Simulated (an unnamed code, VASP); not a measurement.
# What r²SCAN cost for BeGe2O3

The system is a crystal of composition BeGe2O3. A relaxation of cell and atoms at the r²SCAN+rVV10 level (6 atoms, 6×6×8 k mesh) finished in 27 min in VASP, with 1 MPI rank on an AMD EPYC (Zen 5).

Starting cell: 6 atoms, space group P6/mmm, edges of 5.601, 5.601 and 2.746 Å, angles of 90°, 90° and 120°, 12.43 Å³ per atom. Relaxation of cell and atoms, computed with VASP 6.6.1. Settings: plane waves to 660 eV with PAW (Be, Ge_d, O); a 6×6×8 k mesh; no spin polarisation. r²SCAN+rVV10 took 27 min with 1 MPI rank on an AMD EPYC (Zen 5). Result: relaxed volume 12.46 Å³/atom, no gap.

The time of r²SCAN+rVV10 includes a first relaxation with PBE, which took 6.1 min.

Starting cell: 6 atoms, space group P6/mmm, edges of 5.067, 5.067 and 2.796 Å, angles of 90°, 90° and 120°, 10.36 Å³ per atom. Relaxation of cell and atoms, run with the unnamed code. Settings: plane waves to 420 eV with PAW; a 6×6×8 k mesh; no spin polarisation; PBEsol. Result: relaxed volume 12.43 Å³/atom, no gap.

Each step of the r²SCAN+rVV10 run was launched with `mpirun -np 1 vasp_std > vasp.out`.

Times are wall-clock times, each measured once on a shared host, where other jobs can slow it. The results hold for the settings shown, and need not be converged.
